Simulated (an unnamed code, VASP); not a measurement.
# TaSi14C16: results and run times by method

The system is a supercell of composition TaSi14C16 with a charge of −2 per cell. A run at the r²SCANh level (31 atoms, 1×1×1 k mesh) took 3.6 min in VASP, on one NVIDIA H100 GPU and 1 MPI rank on an AMD EPYC 7R13 (Zen 3).

Cell: 31 atoms, edges of 6.188, 6.188 and 10.129 Å, angles of 90°, 90° and 120°, 10.83 Å³ per atom. Single points with forces, stress and populations, computed with VASP 6.6.1. Settings: a 1×1×1 k mesh; spin-polarised; total moment held.

| Method | Basis | Largest force (eV/Å) | Net moment (μB) | Wall time | Hardware | Notes |
| --- | --- | --- | --- | --- | --- | --- |
| PBE | PAW (C, Si, Ta_pv), 520 eV | 0.102 | 1.00 | 2.1 min | 1 MPI rank, AMD EPYC (Zen 5) | also fields on a grid |
| r²SCANh | PAW (C, Si, Ta_pv), 580 eV | 0.281 | 1.00 | 3.6 min | 1 × NVIDIA H100 + 1 MPI rank, AMD EPYC 7R13 (Zen 3) | PRECFOCK = Fast |

No cost ratio is given, since the runs differ in hardware and settings. The time of r²SCANh includes a first step with PBE, which took 56 s. A busy host probably lengthened the run of r²SCANh.

Another structure of this composition: 31 atoms, edges of 7.586 Å, angles of 109.5°, 10.84 Å³ per atom. Single points with forces, computed with the unnamed code. Settings: spin-polarised; total moment held. Each one ran with 8 threads of an Intel Xeon Platinum 8488C (Sapphire Rapids).

| Method | Basis | k mesh | Gap (eV) | Largest force (eV/Å) | Net moment (μB) |
| --- | --- | --- | --- | --- | --- |
| PBE | PAW (an earlier set), 420 eV | 2×2×2 shifted | 0.50 | 0.288 | 1.00 |
| r²SCAN | PAW (an earlier set), 500 eV | 1×1×1 shifted | 0.97 | 0.329 | 1.00 |

Each step of the r²SCANh run was launched with `mpirun -np 1 vasp_gam > vasp.out`.

Each time is the wall time of a single run on a shared host, where other jobs can slow it. Other jobs may have used the GPU too. Gaps lie between the cell's highest filled and lowest empty level on the k mesh. The 1×1×1 mesh is coarse, and a denser one would cost more. Results belong to these settings; their convergence is not shown here.
